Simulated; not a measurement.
Timings for SnHOBr: PBE, CCSD(T) and more

SnHOBr (SMILES [OH][Sn][Br]) has 4 atoms, and is taken here as neutral and with spin multiplicity 1. A run at the CCSD(T)/def2-SVPD level (104 basis functions) needed 54 s, on 1 thread of an Arm Neoverse V2. Every run below took under a minute.

Neighbour distances: Sn–Br 2.52 Å, Sn–O 1.97 Å, O–H 0.96 Å. Single points, computed with an electronic-structure code. Settings: def2-SVPD (104 functions); core potential. Each one ran with 1 thread of an Arm Neoverse V2.

Method   Energy (hartree)  Correlation energy (hartree)  HOMO–LUMO gap (eV)  Wall time  Notes
PBE      −2863.54077       –                             3.16                7.8 s
SVWN5    −2859.59275       –                             3.13                5.4 s
r²SCAN   −2864.03775       –                             3.50                14 s
HF       −2860.92590       –                             9.86                4.5 s
B3LYP    −2864.10541       –                             4.50                9.6 s
PBE0     −2863.62995       –                             4.90                9.3 s
MP2      −2861.46315       −0.53724                      –                   5.4 s      14 frozen orbitals
CCSD(T)  −2861.49077       −0.56487                      –                   54 s       14 frozen orbitals

With matching settings and hardware, r²SCAN took about 1.8 times as long as PBE, PBE0 about 1.2 times and MP2 about 0.69 times. A ratio under one can come from fewer iterations or a quieter host. No ratio to PBE is drawn for CCSD(T), since the runs differ in settings. MP2 gives 95 % of the correlation energy of CCSD(T).

The CCSD(T) run was launched with:
    dft run in.yaml --threads 1 --pin off --max-ram 2610MiB --events-out events.jsonl --progress --plain --runs-dir runs

Times are wall-clock times, each measured once on a host shared with other jobs, which makes it rough. The program was a development build of December 2026, and later builds may differ in speed. Unless noted, its times include a search for a lower state from other starts. The results hold for the settings shown, and need not be converged.
